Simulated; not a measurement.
# What PBE and r²SCAN cost for W3Ge2C

The system is a crystal of composition W3Ge2C. A relaxation of cell and atoms at the r²SCAN level (12 atoms, 12×12×6 k mesh) took 3.8 min, on 2 threads of a virtual AMD Turin (Zen 5). Every run below took under ten minutes.

Starting cell: 12 atoms, space group P-62m, edges of 5.388, 5.388 and 6.627 Å, angles of 90°, 90° and 120°, 13.88 Å³ per atom. Relaxation of cell and atoms, run with an electronic-structure code. Settings: plane waves to 500 eV with PAW; a 12×12×6 k mesh; no spin polarisation. r²SCAN took 3.8 min on 2 threads of a virtual AMD Turin (Zen 5). Result: relaxed volume 14.08 Å³/atom, no gap.

Starting cell: 12 atoms, space group P-62m, edges of 5.396, 5.396 and 6.710 Å, angles of 90°, 90° and 120°, 14.10 Å³ per atom. Relaxation of cell and atoms, run with an electronic-structure code. Settings: plane waves to 420 eV with PAW; a 12×12×6 k mesh; no spin polarisation. PBE took 6.7 min on 2 threads of an Arm Neoverse V2. Result: relaxed volume 14.33 Å³/atom, no gap.

The r²SCAN run was launched with `dft run input.yaml --threads 2 --pin off --max-ram 5120MiB --backend cpu --events-out ev --progress --plain --runs-dir out`.

Each time is the wall time of a single run on a host shared with other jobs, which makes it rough. The times of the program are those of a development build of December 2026. Results belong to these settings; their convergence is not shown here.
